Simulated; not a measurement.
# In7As6H20: results and run times by method

In7As6H20 has 33 atoms, and is taken here with a charge of −1 and with spin multiplicity 1. A run at the RPA@PBE/def2-SVP level (474 basis functions) took 12 s, on one NVIDIA H100 GPU and 2 threads of an AMD EPYC 7R13 (Zen 3), building on an earlier run. Every run below took under a minute.

Neighbour distances: In–As 2.63 to 2.77 Å, In–H 1.75 to 1.77 Å, As–H 1.53 to 1.54 Å. Single points, run with an electronic-structure code. Settings: no search from other starts. Each run used one NVIDIA H100 GPU and 2 threads of an AMD EPYC 7R13 (Zen 3).

| Method | Basis | Energy (hartree) | Correlation energy (hartree) | HOMO–LUMO gap (eV) | Wall time | Notes |
| --- | --- | --- | --- | --- | --- | --- |
| PBE-D4 | def2-SVP (474 functions) | −14754.82700 | – | 3.60 | 4.8 s | density fitting; core potential; started from an earlier run; also forces |
| r²SCAN-D4 | def2-SVP (474 functions) | −14757.32409 | – | 4.03 | 6.5 s | density fitting; core potential; started from an earlier run; also forces |
| B3LYP-D4 | def2-SVP (474 functions) | −14757.64166 | – | 4.82 | 5.5 s | density fitting; core potential; started from an earlier run |
| PBE0-D3(BJ)-ATM | def2-SVP (474 functions) | −14755.25555 | – | – | 6.5 s | density fitting; core potential; also forces |
| ωB97M-V | STO-3G (317 functions) | −53071.48282 | – | – | 11 s |  |
| MP2 | def2-SVP (474 functions) | −14742.01321 | −2.15217 | – | 11 s | 82 frozen orbitals; core potential; started from an earlier run |
| RPA@PBE | def2-SVP (474 functions) | −14743.10225 | −3.50365 | – | 12 s | 82 frozen orbitals; core potential; started from an earlier run |

No ratio to PBE-D4/def2-SVP is drawn for the higher levels, because of different settings or a start from an earlier run.

The RPA@PBE/def2-SVP run was launched with `dft run in.yaml --threads 2 --pin off --events-out ev --progress --plain --max-ram 22528MiB --backend cuda --devices 0, --max-vram 18GiB`.

Times are wall-clock times, each measured once on a host shared with other jobs, which makes it rough. Other jobs may have used the GPU too. The times of the program are those of a development build of December 2026. Results belong to these settings; their convergence is not shown here.
